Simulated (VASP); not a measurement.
# AcP at 3 levels of theory: results, times and hardware

The system is a crystal of composition AcP. A run at the HSE06 level (2 atoms, 6×6×6 k mesh) needed 59 min in VASP, with 1 MPI rank on an AMD EPYC (Zen 3).

Cell: 2 atoms, space group Pm-3m, edges of 3.770 Å, angles of 90°, 26.78 Å³ per atom. Single points, run with VASP 6.6.1. Settings: no spin polarisation.
- PBE (plane waves to 500 eV with PAW (Ac, P); 10×10×10 mesh; also fields on a grid): 56 s with 1 MPI rank on an Intel Xeon Platinum 8259CL (Cascade Lake); no gap, pressure 0.0 GPa
- r²SCAN (plane waves to 800 eV with PAW (Ac, P); 10×10×10 mesh; also fields on a grid): 9.1 min with 1 MPI rank on an AMD EPYC (Zen 3); no gap, pressure 0.4 GPa
- HSE06 (plane waves to 400 eV with PAW (Ac, P); 6×6×6 mesh): 59 min with 1 MPI rank on an AMD EPYC (Zen 3); no gap, pressure −0.5 GPa

No ratio to PBE is drawn for r²SCAN or HSE06, since the runs differ in hardware and settings. The times of r²SCAN and HSE06 include a first step with PBE, which took 1.8 min and 23 s.

Each step of the HSE06 run was launched with `mpirun -np 1 vasp_std > vasp.out`.

Each time is the wall time of a single run on a host shared with other jobs, which makes it rough. The results hold for the settings shown, and need not be converged.
